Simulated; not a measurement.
CHBGe: results and run times by method

CHBGe has 4 atoms, and is taken here with a charge of +1 and with spin multiplicity 2. A run at the CCSDT(Q)/cc-pVDZ level (60 basis functions) needed 3.4 min, on 1 thread of an Arm Neoverse V2. Every run below took under five minutes.

Neighbour distances: Ge–C 1.78 Å, B–Ge 1.84 Å, B–H 1.18 Å. Single points, run with an electronic-structure code.

Method         Basis                    Energy (hartree)  Correlation energy (hartree)  Wall time  Hardware                                            Notes
BLYP           cc-pVDZ (60 functions)   −2139.97384       –                             15 s       1 thread, Arm Neoverse V2                           unrestricted
PBE            cc-pVDZ (60 functions)   −2139.52094       –                             15 s       1 thread, Arm Neoverse V2                           unrestricted
r²SCAN         cc-pVDZ (60 functions)   −2139.87504       –                             60 s       1 thread, Arm Neoverse V2                           unrestricted
HF             cc-pVDZ (60 functions)   −2137.95805       –                             8.0 s      1 thread, Arm Neoverse V2                           unrestricted
B3LYP          cc-pVDZ (60 functions)   −2139.96966       –                             13 s       1 thread, Arm Neoverse V2                           unrestricted
PBE0           cc-pVDZ (60 functions)   −2139.56906       –                             17 s       1 thread, Arm Neoverse V2                           unrestricted
ωB97M-V        cc-pVDZ (60 functions)   −2139.77255       –                             23 s       1 thread, Arm Neoverse V2                           unrestricted
B2PLYP         cc-pVDZ (60 functions)   −2139.42452       –                             18 s       1 thread, Arm Neoverse V2                           16 frozen orbitals; unrestricted
MP2            cc-pVDZ (60 functions)   −2138.14599       −0.18793                      8.5 s      1 thread, Arm Neoverse V2                           11 frozen orbitals; unrestricted
RPA@PBE        cc-pVDZ (60 functions)   −2138.31464       −0.47928                      17 s       1 thread, Arm Neoverse V2                           16 frozen orbitals; unrestricted
RPA@PBE        cc-pVTZ (117 functions)  −2138.48058       −0.56790                      27 s       1 × NVIDIA H100 + 2 threads, AMD EPYC 7R13 (Zen 3)  16 frozen orbitals; unrestricted
MRCISD+Q(9,9)  cc-pVDZ (60 functions)   −2138.19161       –                             43 s       1 thread, Arm Neoverse V2                           frozen core; restricted open-shell
CCSD(T)        cc-pVDZ (60 functions)   −2138.18375       −0.22570                      52 s       1 thread, Arm Neoverse V2                           16 frozen orbitals; unrestricted
CCSDT(Q)       cc-pVDZ (60 functions)   −2138.19421       −0.23615                      3.4 min    1 thread, Arm Neoverse V2                           16 frozen orbitals; unrestricted

No ratio to PBE/cc-pVDZ is drawn for the higher levels, because of different hardware or settings or searches for a lower state. ⟨S²⟩ of the unrestricted determinant reaches 2.48, against 0.75 for a pure spin state. CCSDT(Q)/cc-pVDZ lies 10.46 millihartree below CCSD(T)/cc-pVDZ. The T1 diagnostic reaches 0.096, so coupled cluster is less dependable here than usual.

The CCSDT(Q)/cc-pVDZ run was launched with:
    dft run in.yaml --threads 1 --pin off --events-out ev --progress --plain --max-ram 2393MiB

Times are wall-clock times, each measured once on a shared host, where other jobs can slow it. Other jobs may have used the GPU too. The program was a development build of December 2026, and later builds may differ in speed. Unless noted, its times include a search for a lower state from other starts. The results hold for the settings shown, and need not be converged.
